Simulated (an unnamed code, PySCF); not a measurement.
The cost of calculations on SnClF

SnClF (SMILES [F][Sn][Cl]) has 3 atoms, and is taken here as neutral and with spin multiplicity 1. A run at the full CI/STO-3G level (41 basis functions) needed 1.8 s in the unnamed code, on 1 thread of an Arm Neoverse V1. Every run below took under five minutes.

Neighbour distances: Sn–Cl 2.36 Å, Sn–F 1.94 Å. Single points, run with the unnamed code. Settings: STO-3G (41 functions). Hardware for each run: 1 thread of an Arm Neoverse V1.

Method     Energy (hartree)  Correlation energy (hartree)  Wall time  Notes
PBE        −6518.06050       –                             2.4 s
revPBE     −6518.51020       –                             2.2 s
r²SCAN     −6519.12240       –                             6.0 s
HF         −6515.97323       –                             0.79 s
CAM-B3LYP  −6519.09506       –                             2.7 s
PBE0       −6518.47386       –                             2.4 s
ωB97M-V    −6519.13025       –                             27 s
B2PLYP     −6518.22316       –                             3.6 s      24 frozen orbitals
MP2        −6516.02562       −0.05239                      0.93 s     24 frozen orbitals
RPA@PBE    −6516.08935       −0.16066                      3.9 s      24 frozen orbitals
CCSD(T)    −6516.04545       −0.07222                      1.2 s      24 frozen orbitals
CCSDT      −6516.04612       −0.07289                      1.6 s      24 frozen orbitals
CCSDT(Q)   −6516.04757       −0.07434                      2.1 s      24 frozen orbitals
CCSDTQ     −6516.04683       −0.07360                      83 s       24 frozen orbitals
full CI    −6516.04678       –                             1.8 s      24 frozen orbitals

At the same numerical settings on the same kind of machine, ωB97M-V took about 11 times as long as PBE, B2PLYP about 1.5 times and full CI about 0.72 times. A ratio under one can come from fewer iterations or a quieter host. No ratio to PBE is drawn for some of the others, because of different settings, searches for a lower state, a very short run or possibly different loads on the hosts. CCSDTQ lies 1.38 millihartree below CCSD(T).

The geometry is the same as above. Single points, run with PySCF 2.14.0. Settings: STO-3G (41 functions).

Method   Energy (hartree)  Correlation energy (hartree)  HOMO–LUMO gap (eV)  Dipole (D)  Notes
PBE      −6518.06050       –                             2.81                2.78
r²SCAN   −6519.12249       –                             3.07                2.81
HF       −6515.97323       –                             10.17               3.31        also forces
B3LYP    −6518.94506       –                             4.28                2.90
B2PLYP   −6518.22316       –                             –                   –           24 frozen orbitals
MP2      −6516.02562       −0.05239                      –                   –           24 frozen orbitals
CISD     −6516.03811       −0.06488                      –                   –           24 frozen orbitals
CCSD(T)  −6516.04545       −0.07222                      –                   –           24 frozen orbitals
CCSDT    −6516.04612       −0.07289                      –                   –           24 frozen orbitals

CCSDT lies 0.67 millihartree below CCSD(T).

The full CI run was launched with:
    dft run job.yaml --threads 1 --pin off --max-ram 2610MiB --events-out events.jsonl --progress --plain --runs-dir runs

Each time is the wall time of a single run on a host shared with other jobs, which makes it rough. The times of the unnamed code are those of a development build of December 2026. Unless noted, its times include a search for a lower state from other starts. The results hold for the settings shown, and need not be converged.
